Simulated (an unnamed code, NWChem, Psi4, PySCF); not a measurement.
C3H8O: results and run times by method

C3H8O has 12 atoms, and is taken here as neutral and with spin multiplicity 1. A run at the CCSD(T)/cc-pVQZ level (460 basis functions) finished in 26 s in the unnamed code, on one NVIDIA H100 GPU and 2 threads of an AMD EPYC 7R13 (Zen 3).

Neighbour distances: C–O 1.41 to 1.42 Å, C–C 1.51 Å, C–H 1.09 to 1.10 Å. Single points, run with the unnamed code.

Method         Basis                    Energy (hartree)  Correlation energy (hartree)  HOMO–LUMO gap (eV)  Wall time  Hardware                                            Notes
LDA            cc-pVQZ (460 functions)  −192.74739        –                             –                   3.2 s      1 × NVIDIA H100 + 2 threads, AMD EPYC 7R13 (Zen 3)
PBE            cc-pVQZ (460 functions)  −194.17558        –                             6.01                3.8 s      1 × NVIDIA H100 + 2 threads, AMD EPYC 7R13 (Zen 3)
r²SCAN         cc-pVQZ (460 functions)  −194.31212        –                             –                   4.3 s      1 × NVIDIA H100 + 2 threads, AMD EPYC 7R13 (Zen 3)
HF             cc-pVTZ (232 functions)  −193.17871        –                             –                   8.5 s      1 thread, AMD EPYC 7R13 (Zen 3)                     unrestricted
HSE06          cc-pVQZ (460 functions)  −194.18585        –                             –                   3.9 s      1 × NVIDIA H100 + 2 threads, AMD EPYC 7R13 (Zen 3)
PBE0           cc-pVQZ (460 functions)  −194.19700        –                             8.34                4.4 s      1 × NVIDIA H100 + 2 threads, AMD EPYC 7R13 (Zen 3)
ωB97M-V        cc-pVQZ (460 functions)  −194.32750        –                             11.96               7.5 s      1 × NVIDIA H100 + 2 threads, AMD EPYC 7R13 (Zen 3)
B2PLYP         cc-pVQZ (460 functions)  −194.27631        –                             –                   5.5 s      1 × NVIDIA H100 + 2 threads, AMD EPYC 7R13 (Zen 3)  4 frozen orbitals
RPA@PBE        cc-pVQZ (460 functions)  −194.52368        −1.37529                      –                   5.5 s      1 × NVIDIA H100 + 2 threads, AMD EPYC 7R13 (Zen 3)  4 frozen orbitals
MRCISD+Q(8,8)  cc-pVDZ (96 functions)   −193.79558        –                             –                   15 s       1 × NVIDIA H100 + 2 threads, AMD EPYC 7R13 (Zen 3)  frozen core
CCSD(T)        cc-pVQZ (460 functions)  −194.08182        −0.88936                      –                   26 s       1 × NVIDIA H100 + 2 threads, AMD EPYC 7R13 (Zen 3)  4 frozen orbitals
CCSDT(Q)       cc-pVDZ (96 functions)   −193.81166        −0.69333                      –                   76 s       1 × NVIDIA H100 + 2 threads, AMD EPYC 7R13 (Zen 3)  4 frozen orbitals
CCSDTQ         STO-3G (28 functions)    −190.97229        −0.25653                      –                   19 s       1 × NVIDIA H100 + 2 threads, AMD EPYC 7R13 (Zen 3)  4 frozen orbitals

No ratio to PBE/cc-pVQZ is drawn for the higher levels, because of different settings or a GPU on a shared host. A busy host probably lengthened the runs of HF/cc-pVTZ, CCSD(T)/cc-pVQZ and CCSDTQ/STO-3G.

Another geometry was used too. Neighbour distances: C–O 1.40 Å, C–C 1.51 Å, C–H 1.09 to 1.10 Å. Single points, computed with Psi4 1.11. Settings: 6-31G* (72 functions).

Method  Energy (hartree)  Correlation energy (hartree)  HOMO–LUMO gap (eV)  Dipole (D)  Hardware                                       Notes
PBE     −194.07799        –                             7.28                1.02        1 thread, Intel Xeon at 2.7 GHz                also forces
r²SCAN  −194.21248        –                             8.15                1.09        1 thread, Intel Xeon at 2.7 GHz                also forces
HF      −193.10287        –                             17.70               1.39        1 thread, Intel Xeon 6975P-C (Granite Rapids)
B3LYP   −194.34063        –                             9.36                1.11        1 thread, Intel Xeon 6975P-C (Granite Rapids)
B2PLYP  −194.10375        –                             –                   –           1 thread, Intel Xeon 6975P-C (Granite Rapids)  4 frozen orbitals; density fitting for correlation
MP2     −193.66728        −0.56441                      –                   –           1 thread, Intel Xeon 6975P-C (Granite Rapids)  4 frozen orbitals
MP3     −193.70254        −0.59967                      –                   –           1 thread, Intel Xeon 6975P-C (Granite Rapids)  4 frozen orbitals
CCSD    −193.71376        −0.61089                      –                   –           1 thread, Intel Xeon 6975P-C (Granite Rapids)  4 frozen orbitals

MP2 gives 92 % of the correlation energy of CCSD.

The geometry is the same as just above. Single points, computed with PySCF 2.14.0. Settings: 6-31G* (72 functions). Each one ran with 1 thread of an Intel Xeon at 2.7 GHz.

Method   Energy (hartree)  Correlation energy (hartree)  HOMO–LUMO gap (eV)  Dipole (D)  Notes
PBE      −194.07799        –                             7.28                1.02
r²SCAN   −194.21247        –                             8.15                1.09
B3LYP    −194.34063        –                             9.36                1.11
B2PLYP   −194.10381        –                             –                   –           4 frozen orbitals
CCSD(T)  −193.72893        −0.62606                      –                   –           4 frozen orbitals

The geometry is the same as just above. Single points, run with NWChem 7.3.0. Settings: 6-31G* (72 functions).

Method   Energy (hartree)  Correlation energy (hartree)  HOMO–LUMO gap (eV)  Dipole (D)  Hardware                                             Notes
PBE      −194.07799        –                             –                   1.02        1 thread, Intel Xeon Platinum 8259CL (Cascade Lake)  also forces
r²SCAN   −194.21246        –                             8.15                1.09        1 thread, Intel Xeon Platinum 8259CL (Cascade Lake)  also forces
HF       −193.10287        –                             17.70               1.39        1 thread, Intel Xeon Platinum 8259CL (Cascade Lake)  also forces
B3LYP    −194.34063        –                             9.36                1.11        1 thread, Intel Xeon Platinum 8259CL (Cascade Lake)  also forces
B2PLYP   −194.10381        –                             –                   –           1 thread, AMD EPYC 9R45 (Zen 5)                      4 frozen orbitals
MP2      −193.66728        −0.56441                      –                   –           1 thread, Intel Xeon Platinum 8259CL (Cascade Lake)  4 frozen orbitals; also forces
MP3      −193.70254        −0.59967                      –                   –           1 thread, AMD EPYC 9R45 (Zen 5)                      4 frozen orbitals
CCSD(T)  −193.72893        −0.62606                      –                   –           1 thread, Intel Xeon Platinum 8259CL (Cascade Lake)  4 frozen orbitals

MP2 gives 90 % of the correlation energy of CCSD(T).

The CCSD(T)/cc-pVQZ run was launched with:
    dft run in.yaml --threads 2 --pin off --events-out ev --progress --plain --max-ram 34560MiB --backend cuda --devices 0, --max-vram 37GiB

Times are wall-clock times, each measured once on a host shared with other jobs, which makes it rough. Other jobs may have used the GPU too. The times of the unnamed code are those of a development build of December 2026. Unless noted, its times include a search for a lower state from other starts. Results belong to these settings; their convergence is not shown here.
